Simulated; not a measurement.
# C3H5N: results and run times by method

C3H5N has 9 atoms, and is taken here as neutral and with spin multiplicity 1. A run at the CCSD(T)/def2-TZVPP level (194 basis functions) needed 73 s, on 2 threads of an Arm Neoverse V1. Every run below took under five minutes.

Neighbour distances: C–N 1.47 to 1.54 Å, C–C 1.33 to 1.38 Å, N–H 1.01 Å, C–H 1.08 Å. Single points, computed with an electronic-structure code. Settings: def2-TZVPP (194 functions). Hardware for each run: 2 threads of an Arm Neoverse V1.
- PBE-D4: 2.4 s; energy −171.78482 hartree
- r²SCAN-D4: 4.7 s; energy −171.89581 hartree
- B3LYP-D4: 3.1 s; energy −172.01073 hartree
- PBE0-D4: 3.0 s; energy −171.79430 hartree, HOMO–LUMO gap 5.54 eV
- ωB97M-V: 9.5 s; energy −171.91870 hartree
- CCSD(T) (4 frozen orbitals): 73 s; energy −171.62315 hartree, correlation energy −0.75235 hartree

At the same numerical settings on the same kind of machine, r²SCAN-D4 took about 2.0 times as long as PBE-D4, ωB97M-V about 4.0 times and CCSD(T) about 31 times.

The CCSD(T) run was launched with `dft run in.yaml --threads 2 --pin off --events-out ev --progress --plain --max-ram 4352MiB`.

Times are wall-clock times, each measured once on a host shared with other jobs, which makes it rough. The program was a development build of December 2026, and later builds may differ in speed. Unless noted, its times include a search for a lower state from other starts. The results hold for the settings shown, and need not be converged.
